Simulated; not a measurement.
# How long does CCSD(T) take for C3H7NSi?

C3H7NSi (SMILES C[SiH]1CC1=N) has 12 atoms, and is taken here as neutral and with spin multiplicity 1. A run at the CCSD(T)/def2-TZVPP level (264 basis functions) finished in 2.2 min, on 4 threads of an Arm Neoverse V2. Every run below took under five minutes.

Neighbour distances include: Si–C 1.85 to 1.87 Å, C–N 1.26 Å, C–C 1.51 Å, Si–H 1.48 Å. Single points, computed with an electronic-structure code. Hardware for each run: 4 threads of an Arm Neoverse V2.

| Method | Basis | Energy (hartree) | Correlation energy (hartree) | HOMO–LUMO gap (eV) | Dipole (D) | Wall time | Notes |
| --- | --- | --- | --- | --- | --- | --- | --- |
| LDA | def2-TZVPP (264 functions) | −460.07231 | – | 3.08 | – | 1.2 s |  |
| BLYP-D4 | def2-TZVPP (264 functions) | −462.73078 | – | 3.24 | – | 1.9 s |  |
| B97M-V | def2-TZVPP (264 functions) | −462.71336 | – | 3.76 | – | 7.0 s |  |
| r²SCAN-D4 | def2-TZVPP (264 functions) | −462.66267 | – | 3.58 | 2.78 | 3.9 s | also forces |
| HSE06-D4 | def2-TZVPP (264 functions) | −462.44916 | – | 4.68 | – | 2.7 s |  |
| PBE0-D4 | def2-TZVPP (264 functions) | −462.46617 | – | 5.46 | – | 2.5 s |  |
| r²SCAN0-D4 | def2-TZVPP (264 functions) | −462.63709 | – | 5.71 | – | 4.0 s |  |
| PBE-QIDH | def2-TZVPP (264 functions) | −462.34270 | – | – | – | 5.5 s | 9 frozen orbitals |
| MP2 | def2-QZVPP (508 functions) | −461.96021 | −0.87646 | – | – | 21 s | 9 frozen orbitals |
| RPA@PBE | def2-TZVPP (264 functions) | −462.38093 | −1.37003 | – | – | 4.7 s | 9 frozen orbitals |
| CCSD(T) | def2-TZVPP (264 functions) | −461.97166 | −0.90471 | – | – | 2.2 min | 9 frozen orbitals |

On like hardware and at like settings, PBE-QIDH/def2-TZVPP took about 4.6 times as long as LDA/def2-TZVPP, RPA@PBE/def2-TZVPP about 3.9 times and CCSD(T)/def2-TZVPP about 110 times. No ratio to LDA/def2-TZVPP is drawn for r²SCAN-D4/def2-TZVPP or MP2/def2-QZVPP, since the runs differ in settings.

The CCSD(T)/def2-TZVPP run was launched with `dft run in.yaml --threads 4 --pin off --events-out ev --progress --plain --max-ram 10444MiB`.

Each time is the wall time of a single run on a host shared with other jobs, which makes it rough. The times of the program are those of a development build of December 2026. Unless noted, its times include a search for a lower state from other starts. Results belong to these settings; their convergence is not shown here.
